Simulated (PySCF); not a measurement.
What HF and ωB97X cost for C3H11O4Yb

C3H11O4Yb has 19 atoms, and is taken here as neutral and with spin multiplicity 1. A run at the ωB97X level (186 basis functions) finished in 19 s in PySCF, on 4 threads of an Arm Neoverse V1, building on an earlier run. Every run below took under a minute.

Neighbour distances: Yb–O 2.02 to 2.37 Å, C–O 1.37 Å, O–H 0.96 Å, C–H 1.11 Å. Single points with forces, run with PySCF 2.14.0. Settings: Yb lcecp-1-SVP with ECP59, O def2-SVP, C def2-SVP, H def2-SVP (186 functions); density fitting; 13 f electrons in the core, outside the multiplicity; started from an earlier run. Hardware for each run: 4 threads of an Arm Neoverse V1.

Method  Energy (hartree)  HOMO–LUMO gap (eV)  Dipole (D)  Wall time
HF      −458.31234        12.29               5.15        6.8 s
ωB97X   −461.01496        10.26               4.97        19 s

No cost ratio is given, because of a start from an earlier run.

The ωB97X run was launched with:
    OMP_NUM_THREADS=4 python run.py

Each time is the wall time of a single run on a host shared with other jobs, which makes it rough. The results hold for the settings shown, and need not be converged.
